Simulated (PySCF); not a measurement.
# The cost of calculations on C5H9

C5H9 (SMILES C[CH]C1CC1) has 14 atoms, and is taken here as neutral and with spin multiplicity 2. A run at the B3LYP-D3(BJ)/def2-TZVP level (209 basis functions) finished in 37 s in PySCF, on 1 thread of an AMD EPYC. Every run below took under a minute.

Neighbour distances: C–C 1.46 to 1.52 Å, C–H 1.09 to 1.11 Å. Single point, computed with PySCF 2.14.0 (with in-house routines). Settings: def2-TZVP (209 functions); unrestricted; density fitting. B3LYP-D3(BJ) took 37 s on 1 thread of an AMD EPYC. Result: energy −195.95606 hartree, dipole 0.31 D.

Neighbour distances: C–C 1.46 to 1.52 Å, C–H 1.09 to 1.11 Å. Single point, run with PySCF 2.14.0 (with in-house routines). Settings: def2-TZVP (209 functions); unrestricted; density fitting. M06-2X took 42 s on 1 thread of an Arm Neoverse V1. Result: energy −195.83152 hartree, dipole 0.30 D.

Each time is the wall time of a single run on a shared host, where other jobs can slow it. Results belong to these settings; their convergence is not shown here.
